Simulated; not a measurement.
# How long does CCSDT(Q) take for CN?

CN has 2 atoms, and is taken here as neutral and with spin multiplicity 6, which need not be its ground state. A run at the CCSDT(Q)/cc-pVTZ level (60 basis functions) needed 44 s, on 1 thread of an AMD EPYC 7B13 (Zen 3). Every run below took under a minute.

Neighbour distances: C–N 1.34 Å. The geometry need not be a minimum. Single points, computed with an electronic-structure code.

| Method | Basis | Energy (hartree) | Correlation energy (hartree) | Dipole (D) | Wall time | Hardware | Notes |
| --- | --- | --- | --- | --- | --- | --- | --- |
| PBE | cc-pVTZ (60 functions) | −92.29940 | – | – | 0.48 s | 1 thread, AMD EPYC 7B13 (Zen 3) | unrestricted |
| B97M-V | cc-pVTZ (60 functions) | −92.41019 | – | – | 1.8 s | 1 thread, AMD EPYC 7B13 (Zen 3) | unrestricted |
| r²SCAN | cc-pVTZ (60 functions) | −92.38203 | – | 0.49 | 1.1 s | 1 thread, AMD EPYC 7B13 (Zen 3) | unrestricted; also forces |
| HF | cc-pVTZ (60 functions) | −92.03056 | – | – | 0.21 s | 1 thread, AMD EPYC 7B13 (Zen 3) | unrestricted |
| B3LYP | cc-pVTZ (60 functions) | −92.41446 | – | – | 0.51 s | 1 thread, AMD EPYC 7B13 (Zen 3) | unrestricted |
| PBE0 | cc-pVTZ (60 functions) | −92.31644 | – | 0.43 | 0.57 s | 1 thread, AMD EPYC 7B13 (Zen 3) | unrestricted; also forces |
| r²SCAN0 | cc-pVTZ (60 functions) | −92.38009 | – | – | 1.1 s | 1 thread, AMD EPYC 7B13 (Zen 3) | unrestricted |
| B2PLYP | cc-pVTZ (60 functions) | −92.34423 | – | – | 0.70 s | 1 thread, AMD EPYC 7B13 (Zen 3) | 2 frozen orbitals; unrestricted |
| MP2 | 6-31G (18 functions) | −92.04047 | −0.06689 | – | 0.15 s | 1 thread, Arm Neoverse V1 | 2 frozen orbitals; unrestricted |
| RPA@PBE | cc-pVTZ (60 functions) | −92.37726 | −0.36517 | – | 0.69 s | 1 thread, AMD EPYC 7B13 (Zen 3) | 2 frozen orbitals; unrestricted |
| MRCISD+Q(5,7) | cc-pVDZ (28 functions) | −92.17826 | – | – | 1.6 s | 1 thread, AMD EPYC 7B13 (Zen 3) | restricted open-shell |
| CCSD(T) | cc-pVTZ (60 functions) | −92.24142 | −0.21085 | – | 1.7 s | 1 thread, AMD EPYC 7B13 (Zen 3) | 2 frozen orbitals; unrestricted |
| CCSD(T) | def2-QZVPP (114 functions) | −92.26211 | −0.22411 | – | 4.3 s | 4 threads, Arm Neoverse N1 | 2 frozen orbitals; unrestricted |
| CCSDT | STO-3G (10 functions) | −90.86170 | −0.02596 | – | 0.48 s | 1 thread, AMD EPYC 7B13 (Zen 3) | 2 frozen orbitals; restricted open-shell; no search from other starts; also forces |
| CCSDT(Q) | cc-pVTZ (60 functions) | −92.24249 | −0.21192 | – | 44 s | 1 thread, AMD EPYC 7B13 (Zen 3) | 2 frozen orbitals; unrestricted |
| CCSDTQ | 6-31G (18 functions) | −92.05976 | −0.08619 | – | 17 s | 1 thread, Arm Neoverse V1 | 2 frozen orbitals; unrestricted |
| full CI | 6-31G (18 functions) | −92.05967 | – | – | 4.8 s | 1 × NVIDIA H100 + 1 thread, AMD EPYC 7R13 (Zen 3) | 2 frozen orbitals; restricted open-shell |

No ratio to PBE/cc-pVTZ is drawn for the higher levels, because of different hardware or settings or searches for a lower state. CCSDT(Q)/cc-pVTZ lies 1.07 millihartree below CCSD(T)/cc-pVTZ.

The CCSDT(Q)/cc-pVTZ run was launched with `dft run in.yaml --threads 1 --pin off --events-out ev --progress --plain --max-ram 2393MiB`.

Times are wall-clock times, each measured once on a shared host, where other jobs can slow it. Other jobs may have used the GPU too. The program was a development build of December 2026, and later builds may differ in speed. Unless noted, its times include a search for a lower state from other starts. The results hold for the settings shown, and need not be converged.
